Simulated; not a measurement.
# How long does r²SCAN take for BSiPH5?

BSiPH5 (SMILES [BH3-][Si+]=[PH2+]) has 8 atoms, and is taken here with a charge of +1 and with spin multiplicity 1. A run at the r²SCAN-D4/def2-SVP level (75 basis functions) needed 0.92 s, on 1 thread of an Intel Xeon 6975P-C (Granite Rapids). Every run below took under ten seconds.

Neighbour distances: Si–P 2.22 Å, B–Si 1.90 Å, P–H 1.41 to 1.42 Å, B–H 1.19 Å. Single points, computed with an electronic-structure code. Each one ran with 1 thread of an Intel Xeon 6975P-C (Granite Rapids).

| Method | Basis | Energy (hartree) | HOMO–LUMO gap (eV) | Wall time | Notes |
| --- | --- | --- | --- | --- | --- |
| r²SCAN-D4 | def2-SVP (75 functions) | −658.02127 | 3.19 | 0.92 s | no search from other starts |
| HF | STO-3G (28 functions) | −649.50776 | – | 0.10 s |  |

No ratio is drawn from the two times, since the runs differ in settings.

The r²SCAN-D4/def2-SVP run was launched with `dft run input.yaml --threads 1 --pin off --max-ram 2610MiB --events-out events.jsonl --progress --plain --runs-dir runs`.

Times are wall-clock times, each measured once on a shared host, where other jobs can slow it. The program was a development build of December 2026, and later builds may differ in speed. Unless noted, its times include a search for a lower state from other starts. Results belong to these settings; their convergence is not shown here.
